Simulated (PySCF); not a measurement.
CH3AtI2 at 4 levels of theory: results, times and hardware

CH3AtI2 has 7 atoms, and is taken here as neutral and with spin multiplicity 1. A run at the CAM-B3LYP level (107 basis functions) took 8.1 s in PySCF, on 2 threads of an Arm Neoverse V2, building on an earlier run. Every run below took under ten seconds.

Neighbour distances: At–I 3.02 Å, C–At 2.30 Å, C–H 1.10 Å. Single points with forces, run with PySCF 2.14.0. Settings: At def2-SVP with ECP60, C def2-SVP, H def2-SVP, I def2-SVP with ECP28 (107 functions); density fitting; started from an earlier run. Each run used 2 threads of an Arm Neoverse V2.

Method     Energy (hartree)  HOMO–LUMO gap (eV)  Dipole (D)  Wall time
PBE        −897.71251        1.79                2.01        6.3 s
M06-L      −898.22658        2.04                1.94        8.9 s
CAM-B3LYP  −897.71689        5.38                2.28        8.1 s
TPSSh      −897.52147        2.51                2.22        8.6 s

No ratio to PBE is drawn for M06-L, CAM-B3LYP or TPSSh, because of a start from an earlier run.

The CAM-B3LYP run was launched with:
    OMP_NUM_THREADS=2 python run.py

Times are wall-clock times, each measured once on a shared host, where other jobs can slow it. The results hold for the settings shown, and need not be converged.
